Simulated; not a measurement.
# Timings for ZrS4: PBE, MP2 and more

ZrS4 has 5 atoms, and is taken here as neutral and with spin multiplicity 3, which need not be its ground state. A run at the MP2/def2-TZVP level (188 basis functions) needed 4.0 s, on 4 threads of an Arm Neoverse V2, building on an earlier run.

Neighbour distances: Zr–S 2.43 to 2.56 Å, S–S 2.04 to 2.11 Å. Single points, run with an electronic-structure code. Settings: unrestricted; no search from other starts. Each one ran with 4 threads of an Arm Neoverse V2.

| Method | Basis | Energy (hartree) | Correlation energy (hartree) | Wall time | Notes |
| --- | --- | --- | --- | --- | --- |
| LDA | def2-TZVP (188 functions) | −1634.42880 | – | 1.9 s | core potential; started from an earlier run |
| PBE-D4 | def2-TZVP (188 functions) | −1639.33808 | – | 4.4 s | core potential; started from an earlier run |
| r²SCAN-D4 | def2-TZVP (188 functions) | −1639.90333 | – | 10 s | core potential; started from an earlier run |
| HF | STO-3G (63 functions) | −5076.12258 | – | 1.3 s |  |
| PBE0-D4 | def2-TZVP (188 functions) | −1639.42054 | – | 13 s | core potential; started from an earlier run |
| B2PLYP | def2-TZVP (188 functions) | −1639.36788 | – | 11 s | 20 frozen orbitals; core potential; started from an earlier run |
| MP2 | def2-TZVP (188 functions) | −1637.74868 | −0.93643 | 4.0 s | 20 frozen orbitals; core potential; started from an earlier run |

No ratio to PBE-D4/def2-TZVP is drawn for the higher levels, because of a start from an earlier run.

The MP2/def2-TZVP run was launched with `dft run in.yaml --threads 4 --pin off --events-out ev --progress --plain --max-ram 4787MiB`.

Each time is the wall time of a single run on a host shared with other jobs, which makes it rough. The program was a development build of December 2026, and later builds may differ in speed. Results belong to these settings; their convergence is not shown here.
